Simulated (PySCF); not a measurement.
# The cost of calculations on C7H7F

C7H7F (SMILES C#CC#CC(F)CC) has 15 atoms, and is taken here as neutral and with spin multiplicity 1. An NMR calculation at the PBE0/pcSseg-1 level (171 basis functions) took 21 s in PySCF, on 1 thread of an Arm Neoverse V2. Every run below took under a minute.

Neighbour distances: C–F 1.39 Å, C–C 1.20 to 1.53 Å, C–H 1.05 to 1.10 Å. NMR calculations, computed with PySCF 2.14.0 (with in-house routines). Settings: pcSseg-1 (171 functions); density fitting. Each one ran with 1 thread of an Arm Neoverse V2.
- HCTH407: 28 s; mean C shielding 122.5 ppm, mean H shielding 29.65 ppm, HOMO–LUMO gap 4.45 eV
- PBE0 (also field gradients): 21 s; mean C shielding 123.2 ppm, mean H shielding 29.71 ppm, HOMO–LUMO gap 6.43 eV

No cost ratio is given, since the runs differ in settings.

Each time is the wall time of a single run on a host shared with other jobs, which makes it rough. The results hold for the settings shown, and need not be converged.
